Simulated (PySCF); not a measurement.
# C5H5FO: results and run times by method

C5H5FO (SMILES O=C1C=CCC1F) has 12 atoms, and is taken here as neutral and with spin multiplicity 1. An NMR calculation at the PBE0/pcSseg-1 level (144 basis functions) needed 20 s in PySCF, on 1 thread of an Intel Xeon Platinum 8488C (Sapphire Rapids).

Neighbour distances: C–F 1.36 Å, C–O 1.20 Å, C–C 1.34 to 1.54 Å, C–H 1.09 to 1.11 Å. TDDFT calculation with polarisability, computed with PySCF 2.14.0 (with in-house routines). Settings: def2-SVPD (186 functions); density fitting; continuum solvent, dimethylsulfoxide. CAM-B3LYP (6 singlets) took 28 s on 1 thread of an Intel Xeon Platinum 8488C (Sapphire Rapids). Result: lowest singlet excitation 4.10 eV, HOMO–LUMO gap 8.47 eV.

The geometry is the same as above. NMR calculation, computed with PySCF 2.14.0 (with in-house routines). Settings: pcSseg-1 (144 functions); density fitting; continuum solvent, dimethylsulfoxide. PBE0 took 20 s on 1 thread of an Intel Xeon Platinum 8488C (Sapphire Rapids). Result: mean C shielding 53.2 ppm, mean H shielding 26.08 ppm, HOMO–LUMO gap 5.82 eV.

Each time is the wall time of a single run on a host shared with other jobs, which makes it rough. The results hold for the settings shown, and need not be converged.
